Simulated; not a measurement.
CH3FOS2: results and run times by method

CH3FOS2 has 8 atoms, and is taken here as neutral and with spin multiplicity 1. A run at the CCSD(T)/def2-TZVPP level (219 basis functions) took 57 s, on 4 threads of a virtual AMD Turin. Every run below took under a minute.

Neighbour distances include: C–S 1.65 to 1.73 Å, C–O 1.31 Å, S–H 1.35 Å, F–H 0.97 Å. No bond of normal length joins HF and CH2OS2, which come within 1.68 Å. The geometry need not be a minimum. Single points, computed with an electronic-structure code. Each run used 4 threads of a virtual AMD Turin.

Method     Basis                       Energy (hartree)  Correlation energy (hartree)  HOMO–LUMO gap (eV)  Wall time  Notes
BLYP-D4    def2-TZVPP (219 functions)  −1011.47932       –                             –                   1.2 s
PBE-D4     def2-TZVPP (219 functions)  −1010.94976       –                             –                   1.2 s
B97M-V     def2-TZVPP (219 functions)  −1011.23175       –                             –                   3.5 s
r²SCAN-D4  def2-TZVPP (219 functions)  −1011.34721       –                             –                   2.2 s
HF         STO-3G (36 functions)       −997.30489        –                             –                   0.15 s
B3LYP-D4   def2-TZVPP (219 functions)  −1011.54231       –                             –                   2.2 s
PBE0-D4    def2-TZVPP (219 functions)  −1011.00426       –                             5.81                2.0 s
ωB97M-V    def2-TZVPP (219 functions)  −1011.38836       –                             –                   4.5 s
PBE-QIDH   def2-TZVPP (219 functions)  −1010.79531       –                             –                   3.5 s      13 frozen orbitals
MP2        def2-QZVPP (401 functions)  −1010.23080       −1.11021                      –                   11 s       13 frozen orbitals
RPA@PBE    def2-TZVPP (219 functions)  −1010.62489       −1.60610                      –                   2.9 s      13 frozen orbitals
CCSD(T)    def2-TZVPP (219 functions)  −1010.18747       −1.09866                      –                   57 s       13 frozen orbitals

At the same numerical settings on the same kind of machine, PBE-QIDH/def2-TZVPP took about 2.9 times as long as PBE-D4/def2-TZVPP, RPA@PBE/def2-TZVPP about 2.4 times and CCSD(T)/def2-TZVPP about 48 times. No ratio to PBE-D4/def2-TZVPP is drawn for MP2/def2-QZVPP, since the runs differ in settings.

The CCSD(T)/def2-TZVPP run was launched with:
    dft run in.yaml --threads 4 --pin off --events-out ev --progress --plain --max-ram 9574MiB

Times are wall-clock times, each measured once on a shared host, where other jobs can slow it. The times of the program are those of a development build of December 2026. Unless noted, its times include a search for a lower state from other starts. The results hold for the settings shown, and need not be converged.
